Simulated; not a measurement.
# Timings for CH7AlSn: HF and r²SCAN

CH7AlSn (SMILES [CH3][AlH2-][SnH2+]) has 10 atoms, and is taken here as neutral and with spin multiplicity 1. A run at the r²SCAN-D4/def2-SVP level (93 basis functions) finished in 1.3 s, on 2 threads of an Intel Xeon at 2.7 GHz. Every run below took under ten seconds.

Neighbour distances include: Al–Sn 2.87 Å, Al–C 1.99 Å, Sn–H 1.82 to 1.83 Å, Al–H 1.57 to 1.58 Å. Single points, run with an electronic-structure code. Each run used 2 threads of an Intel Xeon at 2.7 GHz.

| Method | Basis | Energy (hartree) | Wall time | Notes |
| --- | --- | --- | --- | --- |
| r²SCAN-D4 | def2-SVP (93 functions) | −498.89708 | 1.3 s | no search from other starts; core potential |
| HF | STO-3G (48 functions) | −6243.71773 | 0.70 s |  |

No cost ratio is given, since the runs differ in settings.

The r²SCAN-D4/def2-SVP run was launched with `dft run input.yaml --threads 2 --pin off --max-ram 4350MiB --events-out events.jsonl --progress --plain --runs-dir runs`.

Each time is the wall time of a single run on a host shared with other jobs, which makes it rough. The program was a development build of December 2026, and later builds may differ in speed. Unless noted, its times include a search for a lower state from other starts. The results hold for the settings shown, and need not be converged.
